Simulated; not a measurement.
How long does CCSD(T) take for C2H6O2Si?

C2H6O2Si (SMILES OC=C[SiH2]O) has 11 atoms, and is taken here as neutral and with spin multiplicity 1. A run at the CCSD(T)/def2-TZVPP level (250 basis functions) needed 2.5 min, on 4 threads of an Arm Neoverse V1.

Neighbour distances include: Si–O 1.65 Å, Si–C 1.84 Å, C–O 1.35 Å, C–C 1.33 Å. Single points, computed with an electronic-structure code. Each run used 4 threads of an Arm Neoverse V1.

Method     Basis                       Energy (hartree)  Correlation energy (hartree)  HOMO–LUMO gap (eV)  Dipole (D)  Wall time  Notes
PBE-D4     def2-TZVPP (250 functions)  −519.48821        –                             4.92                2.05        2.4 s      also forces
r²SCAN-D4  def2-TZVPP (250 functions)  −519.75270        –                             5.39                2.08        4.5 s      also forces
B3LYP-D4   def2-TZVPP (250 functions)  −519.93820        –                             6.61                2.05        4.2 s      also forces
PBE0-D4    def2-TZVPP (250 functions)  −519.52423        –                             7.06                –           2.6 s
ωB97X-V    def2-TZVPP (250 functions)  −519.77709        –                             11.49               –           7.0 s
B2PLYP     def2-TZVPP (250 functions)  −519.61041        –                             –                   –           5.5 s      9 frozen orbitals
MP2        def2-QZVPP (478 functions)  −519.04270        −0.99278                      –                   –           21 s       9 frozen orbitals
CCSD(T)    def2-TZVPP (250 functions)  −519.02427        −0.99436                      –                   –           2.5 min    9 frozen orbitals

At the same numerical settings on the same kind of machine, r²SCAN-D4/def2-TZVPP took about 1.9 times as long as PBE-D4/def2-TZVPP, and B3LYP-D4/def2-TZVPP about 1.7 times. No ratio to PBE-D4/def2-TZVPP is drawn for the other higher levels, since the runs differ in settings.

The CCSD(T)/def2-TZVPP run was launched with:
    dft run in.yaml --threads 4 --pin off --events-out ev --progress --plain --max-ram 10444MiB

Each time is the wall time of a single run on a shared host, where other jobs can slow it. The program was a development build of December 2026, and later builds may differ in speed. Unless noted, its times include a search for a lower state from other starts. Results belong to these settings; their convergence is not shown here.
